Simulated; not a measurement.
# CH5AgGeO at 2 levels of theory: results, times and hardware

CH5AgGeO has 9 atoms, and is taken here as neutral and with spin multiplicity 1. A run at the r²SCAN-D4/def2-SVP level (116 basis functions) took 2.1 s, on 2 threads of an Intel Xeon at 2.7 GHz. Every run below took under ten seconds.

Neighbour distances include: Ag–Ge 3.01 Å, Ag–O 2.28 Å, Ge–O 1.80 Å, Ge–C 2.05 Å. Single points, computed with an electronic-structure code. Hardware for each run: 2 threads of an Intel Xeon at 2.7 GHz.
- r²SCAN-D4 (def2-SVP, 116 functions; no search from other starts; core potential): 2.1 s; energy −2339.92250 hartree
- HF (STO-3G, 60 functions): 1.0 s; energy −7312.42371 hartree

No ratio is drawn from the two times, since the runs differ in settings.

The r²SCAN-D4/def2-SVP run was launched with `dft run input.yaml --threads 2 --pin off --max-ram 4350MiB --events-out events.jsonl --progress --plain --runs-dir runs`.

Each time is the wall time of a single run on a shared host, where other jobs can slow it. The times of the program are those of a development build of December 2026. Unless noted, its times include a search for a lower state from other starts. Results belong to these settings; their convergence is not shown here.
